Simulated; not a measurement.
Li2NiO2: results and run times by method

The system is a crystal of composition Li2NiO2. A run at the PBE0 level (5 atoms, 6×6×6 k mesh) took 6.5 min, on 4 threads of an Arm Neoverse V1, building on an earlier run. Every run below took under ten minutes.

Cell: 5 atoms, space group Immm, edges of 5.086 Å, angles of 147.9°, 137.5° and 54.2°, 9.39 Å³ per atom. Single points with forces, stress, populations and fields on a grid, run with an electronic-structure code. Settings: plane waves to 420 eV with PAW; a 6×6×6 k mesh; spin-polarised. Each one ran with 4 threads of an Arm Neoverse V1.

Method  Gap (eV)  Pressure (GPa)  Largest force (eV/Å)  Wall time  Notes
PBE     0.52      −0.2            0.464                 3.7 s
PBE0    4.78      −2.7            0.559                 6.5 min    started from an earlier run; also DOS

No cost ratio is given, since the runs differ in settings.

The PBE0 run was launched with:
    dft run input.yaml --threads 4 --pin off --max-ram 8192MiB --backend cpu --events-out ev --progress --plain --runs-dir out

Times are wall-clock times, each measured once on a host shared with other jobs, which makes it rough. The times of the program are those of a development build of December 2026. With spin, its times can include a search for a lower state. Gaps are read on the k mesh, which can miss the band edges. Some runs may not have reached the lowest state. The results hold for the settings shown, and need not be converged.
